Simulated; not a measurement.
What PBEsol and HSE06 cost for B31As33

The system is a supercell of composition B31As33 with a charge of −1 per cell. A run at the HSE06 level (64 atoms, 1×1×1 shifted k mesh) finished in 54 s, on one NVIDIA GB300 GPU and 8 threads of an Arm Neoverse V2. Every run below took under a minute.

Cell: 64 atoms, edges of 9.536 Å, angles of 90°, 13.55 Å³ per atom. Single point with forces, populations and analysis of states, run with an electronic-structure code. Settings: plane waves to 420 eV with PAW; a 1×1×1 shifted k mesh; spin-polarised; symmetry off. HSE06 took 54 s on one NVIDIA GB300 GPU and 8 threads of an Arm Neoverse V2. Result: largest force 0.202 eV/Å.

At one k point in this cell, the results of HSE06 may be off.

Starting cell: 64 atoms, edges of 9.536 Å, angles of 90°, 13.55 Å³ per atom. Its atoms' positions may differ from those above. Relaxation of the atoms, computed with an electronic-structure code. Further output: populations. Settings: plane waves to 420 eV with PAW; a 1×1×1 shifted k mesh; spin-polarised; symmetry off. PBEsol took 8.9 s on one NVIDIA GB300 GPU and 8 threads of an Arm Neoverse V2. Result: gap 0.08 eV, net moment 0.99 μB.

The HSE06 run was launched with:
    dft run in.yaml --threads 8 --pin off --max-ram 118750MiB --runs-dir r --events-out ev --progress --plain --backend cuda --devices 0,

Times are wall-clock times, each measured once on a shared host, where other jobs can slow it. Other jobs may have used the GPU too. The program was a development build of December 2026, and later builds may differ in speed. With spin, its times can include a search for a lower state. Gaps lie between the cell's highest filled and lowest empty level on the k mesh. The results hold for the settings shown, and need not be converged.
